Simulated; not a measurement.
# LiBr at 2 levels of theory: results, times and hardware

The system is a crystal of composition LiBr. A run at the r²SCAN level (12 atoms, 4×4×4 k mesh) needed 3.4 min, on 1 thread of an Arm Neoverse V2.

Cell: 12 atoms, space group Ibam, edges of 7.656 Å, angles of 118.1°, 90.8° and 121°, 26.60 Å³ per atom. Single points with forces, stress, bands on a path, DOS, populations and fields on a grid, run with an electronic-structure code. Settings: a 4×4×4 k mesh; no spin polarisation. Each one ran with 1 thread of an Arm Neoverse V2.
- PBE (plane waves to 420 eV with PAW): 2.0 min; gap 4.61 eV, pressure 0.0 GPa, largest force 0.002 eV/Å
- r²SCAN (plane waves to 500 eV with PAW): 3.4 min; gap 5.23 eV, pressure −0.4 GPa, largest force 0.029 eV/Å

No ratio is drawn from the two times, since the runs differ in settings.

The r²SCAN run was launched with `dft run input.yaml --threads 1 --pin off --max-ram 2560MiB --backend cpu --events-out ev --progress --plain --runs-dir out`.

Each time is the wall time of a single run on a shared host, where other jobs can slow it. The program was a development build of December 2026, and later builds may differ in speed. Gaps are read on the k mesh, which can miss the band edges. Results belong to these settings; their convergence is not shown here.
